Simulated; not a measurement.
# What HF and r²SCAN cost for CH4F2NSi

CH4F2NSi (SMILES N[CH][SiH](F)F) has 9 atoms, and is taken here as neutral and with spin multiplicity 2. A run at the r²SCAN-D4/def2-SVP level (94 basis functions) needed 1.8 s, on 2 threads of an Intel Xeon 6975P-C (Granite Rapids). Every run below took under ten seconds.

Neighbour distances include: Si–F 1.60 to 1.61 Å, Si–C 1.83 Å, C–N 1.37 Å, Si–H 1.45 Å. Single points, computed with an electronic-structure code. Settings: unrestricted. Hardware for each run: 2 threads of an Intel Xeon 6975P-C (Granite Rapids).

| Method | Basis | Energy (hartree) | Wall time | Notes |
| --- | --- | --- | --- | --- |
| r²SCAN-D4 | def2-SVP (94 functions) | −584.03704 | 1.8 s | no search from other starts |
| HF | STO-3G (33 functions) | −575.13215 | 0.14 s |  |

No ratio is drawn from the two times, since the runs differ in settings.

The r²SCAN-D4/def2-SVP run was launched with `dft run input.yaml --threads 2 --pin off --max-ram 4350MiB --events-out events.jsonl --progress --plain --runs-dir runs`.

Each time is the wall time of a single run on a host shared with other jobs, which makes it rough. The times of the program are those of a development build of December 2026. Unless noted, its times include a search for a lower state from other starts. Results belong to these settings; their convergence is not shown here.
